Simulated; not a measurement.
# The cost of calculations on CH4BFSi

CH4BFSi (SMILES FB=C[SiH3]) has 8 atoms, and is taken here as neutral and with spin multiplicity 1. A run at the CCSD(T)/def2-TZVPP level (191 basis functions) finished in 51 s, on 2 threads of an Arm Neoverse V1. Every run below took under a minute.

Neighbour distances include: Si–C 1.84 Å, B–F 1.28 Å, B–C 1.38 Å, Si–H 1.49 Å. Single points, computed with an electronic-structure code. Settings: def2-TZVPP (191 functions). Each run used 2 threads of an Arm Neoverse V1.

| Method | Energy (hartree) | Correlation energy (hartree) | HOMO–LUMO gap (eV) | Wall time | Notes |
| --- | --- | --- | --- | --- | --- |
| PBE-D4 | −454.43297 | – | – | 1.9 s |  |
| r²SCAN-D4 | −454.66538 | – | – | 3.9 s |  |
| B3LYP-D4 | −454.81483 | – | – | 2.6 s |  |
| PBE0-D4 | −454.47248 | – | 6.26 | 2.6 s |  |
| ωB97M-V | −454.69441 | – | – | 9.0 s |  |
| CCSD(T) | −454.01896 | −0.68107 | – | 51 s | 8 frozen orbitals |

On like hardware and at like settings, r²SCAN-D4 took about 2.1 times as long as PBE-D4, ωB97M-V about 4.7 times and CCSD(T) about 26 times.

The CCSD(T) run was launched with `dft run in.yaml --threads 2 --pin off --events-out ev --progress --plain --max-ram 4352MiB`.

Each time is the wall time of a single run on a host shared with other jobs, which makes it rough. The program was a development build of December 2026, and later builds may differ in speed. Unless noted, its times include a search for a lower state from other starts. Results belong to these settings; their convergence is not shown here.
